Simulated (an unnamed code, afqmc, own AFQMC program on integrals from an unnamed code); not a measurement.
# Timings for CHClN: PBE and more

CHClN has 4 atoms, and is taken here as neutral and with spin multiplicity 2.

Neighbour distances: C–N 1.16 Å, Cl–H 1.28 Å. No bond of normal length joins HCl and CN, which come within 1.45 Å. The geometry need not be a minimum. Single points, run with the unnamed code.

| Method | Basis | Energy (hartree) | Correlation energy (hartree) | Wall time | Hardware | Notes |
| --- | --- | --- | --- | --- | --- | --- |
| PBE | cc-pVDZ (51 functions) | −553.23124 | – | 4.6 s | 1 thread, AMD EPYC 7R13 (Zen 3) | unrestricted |
| r²SCAN | cc-pVDZ (51 functions) | −553.44446 | – | 9.5 s | 1 thread, AMD EPYC 7R13 (Zen 3) | unrestricted |
| HF | cc-pVDZ (51 functions) | −552.27447 | – | 4.2 s | 1 thread, AMD EPYC 7R13 (Zen 3) | unrestricted |
| B3LYP | cc-pVDZ (51 functions) | −553.53932 | – | 4.9 s | 1 thread, AMD EPYC 7R13 (Zen 3) | unrestricted |
| PBE0 | cc-pVDZ (51 functions) | −553.25922 | – | 6.5 s | 1 thread, AMD EPYC 7R13 (Zen 3) | unrestricted |
| ωB97M-V | cc-pVDZ (51 functions) | −553.46265 | – | 9.0 s | 1 thread, AMD EPYC 7R13 (Zen 3) | unrestricted |
| B2PLYP | cc-pVDZ (51 functions) | −553.28927 | – | 2.9 s | 1 thread, AMD EPYC 7R13 (Zen 3) | 7 frozen orbitals; unrestricted |
| RPA@PBE | cc-pVDZ (51 functions) | −552.90652 | −0.67891 | 11 s | 1 thread, AMD EPYC 7R13 (Zen 3) | 7 frozen orbitals; unrestricted |
| SC-NEVPT2(3,3) | cc-pVDZ (51 functions) | −552.68757 | – | 7.5 s | 1 thread, AMD EPYC 7R13 (Zen 3) | frozen core; restricted open-shell |
| CCSD(T) | cc-pVDZ (51 functions) | −552.72945 | −0.45498 | 11 s | 1 thread, AMD EPYC 7R13 (Zen 3) | 7 frozen orbitals; unrestricted |
| CCSD(T) | def2-QZVPP (214 functions) | −552.94256 | −0.61658 | 15 s | 1 × NVIDIA H100 + 1 thread, AMD EPYC 7R13 (Zen 3) | 7 frozen orbitals; unrestricted |
| CCSDT(Q) | cc-pVDZ (51 functions) | −552.73406 | −0.45959 | 22 s | 1 × NVIDIA H100 + 2 threads, AMD EPYC 7R13 (Zen 3) | 7 frozen orbitals; unrestricted |

No ratio to PBE/cc-pVDZ is drawn for the higher levels, because of different hardware or settings or searches for a lower state. ⟨S²⟩ of the unrestricted determinant reaches 1.12, against 0.75 for a pure spin state. CCSDT(Q)/cc-pVDZ lies 4.61 millihartree below CCSD(T)/cc-pVDZ. The T1 diagnostic reaches 0.063, so coupled cluster is less dependable here than usual. A busy host probably lengthened several of these runs.

The geometry is the same as above. Single point, run with afqmc (an in-house AFQMC program). Settings: cc-pVTZ (108 functions); unrestricted; 17 correlated electrons; integrals made beforehand; AFQMC/CISD (phaseless, with the CISD trial state; statistical error 0.42 millihartree). Result: energy −552.89290 hartree.

The AFQMC/CISD/cc-pVTZ run was launched with `afqmc ham --method phaseless --trial cisd --walkers 1500 --populations 20 --least-time 60 --time-step 0.005 --steps-per-block 50 --equilibration-blocks 28 --max-blocks 4000 --target-error 0.00024 --factor-cut 1e-05 --start spin_pure --seed 540 --release-times 0.24,0.51,0.99,1.5 --release-step 0.03 --release-every 4 --taylor-order 6`.

Times are wall-clock times, each measured once on a host shared with other jobs, which makes it rough. Other jobs may have used the GPU too. The unnamed code was a development build of December 2026, and later builds may differ in speed. Unless noted, its times include a search for a lower state from other starts. The results hold for the settings shown, and need not be converged.
